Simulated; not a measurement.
# How long does r²SCAN take for CH4LiNaSi?

CH4LiNaSi has 8 atoms, and is taken here as neutral and with spin multiplicity 1. A run at the r²SCAN-D4/def2-SVP level (76 basis functions) needed 3.3 s, on 1 thread of an Arm Neoverse V2.

Neighbour distances include: Na–Si 2.92 Å, Si–C 1.81 Å, Na–C 2.66 Å, Li–Si 2.54 Å. Single points, computed with an electronic-structure code. Each one ran with 1 thread of an Arm Neoverse V2.
- r²SCAN-D4 (def2-SVP, 76 functions; no search from other starts): 3.3 s; energy −499.43519 hartree
- HF (STO-3G, 32 functions): 0.16 s; energy −492.32360 hartree

No ratio is drawn from the two times, since the runs differ in settings.

The r²SCAN-D4/def2-SVP run was launched with `dft run input.yaml --threads 1 --pin off --max-ram 2610MiB --events-out events.jsonl --progress --plain --runs-dir runs`.

Times are wall-clock times, each measured once on a host shared with other jobs, which makes it rough. The program was a development build of December 2026, and later builds may differ in speed. Unless noted, its times include a search for a lower state from other starts. Results belong to these settings; their convergence is not shown here.
